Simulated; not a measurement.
# What HF and r²SCAN cost for C6H7GeN

C6H7GeN (SMILES C#Cn1ccc[c]1[GeH3]) has 15 atoms, and is taken here as neutral and with spin multiplicity 1. A run at the r²SCAN-D4/def2-SVP level (165 basis functions) needed 7.5 s, on 2 threads of an Intel Xeon at 2.5 GHz (Skylake/Cascade Lake). Every run below took under ten seconds.

Neighbour distances include: Ge–C 1.93 Å, C–N 1.34 to 1.38 Å, C–C 1.20 to 1.41 Å, Ge–H 1.49 to 1.50 Å. Single points, computed with an electronic-structure code. Hardware for each run: 2 threads of an Intel Xeon at 2.5 GHz (Skylake/Cascade Lake).

| Method | Basis | Energy (hartree) | HOMO–LUMO gap (eV) | Wall time | Notes |
| --- | --- | --- | --- | --- | --- |
| r²SCAN-D4 | def2-SVP (165 functions) | −2363.85463 | 4.70 | 7.5 s | no search from other starts |
| HF | STO-3G (60 functions) | −2333.89444 | – | 1.8 s |  |

No ratio is drawn from the two times, since the runs differ in settings.

The r²SCAN-D4/def2-SVP run was launched with `dft run input.yaml --threads 2 --pin off --max-ram 5220MiB --events-out events.jsonl --progress --plain --runs-dir runs`.

Each time is the wall time of a single run on a host shared with other jobs, which makes it rough. The program was a development build of December 2026, and later builds may differ in speed. Unless noted, its times include a search for a lower state from other starts. Results belong to these settings; their convergence is not shown here.
